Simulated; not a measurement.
Y2O2 at 3 levels of theory: results, times and hardware

Y2O2 has 4 atoms, and is taken here with a charge of −1 and with spin multiplicity 2. A run at the PBE0-D4/def2-TZVPD level (160 basis functions) took 9.0 s, on 4 threads of an Intel Xeon at 2.6 GHz, building on an earlier run.

Neighbour distances: Y–Y 3.84 Å, Y–O 2.16 Å, O–O 1.47 Å. Single points, computed with an electronic-structure code. Settings: def2-TZVPD (160 functions); unrestricted; no search from other starts; core potential; started from an earlier run. Hardware for each run: 4 threads of an Intel Xeon at 2.6 GHz.

Method     Energy (hartree)  Wall time
PBE-D4     −227.00648        7.0 s
r²SCAN-D4  −227.09296        15 s
PBE0-D4    −226.95267        9.0 s

No ratio to PBE-D4 is drawn for r²SCAN-D4 or PBE0-D4, because of a start from an earlier run. The highest filled level lies above zero in at least one run, where the extra charge is then held only by the finite basis. ⟨S²⟩ of the unrestricted determinant reaches 1.35, against 0.75 for a pure spin state.

The PBE0-D4 run was launched with:
    dft run in.yaml --threads 4 --pin off --events-out ev --progress --plain --max-ram 3916MiB

Times are wall-clock times, each measured once on a host shared with other jobs, which makes it rough. The times of the program are those of a development build of December 2026. Results belong to these settings; their convergence is not shown here.
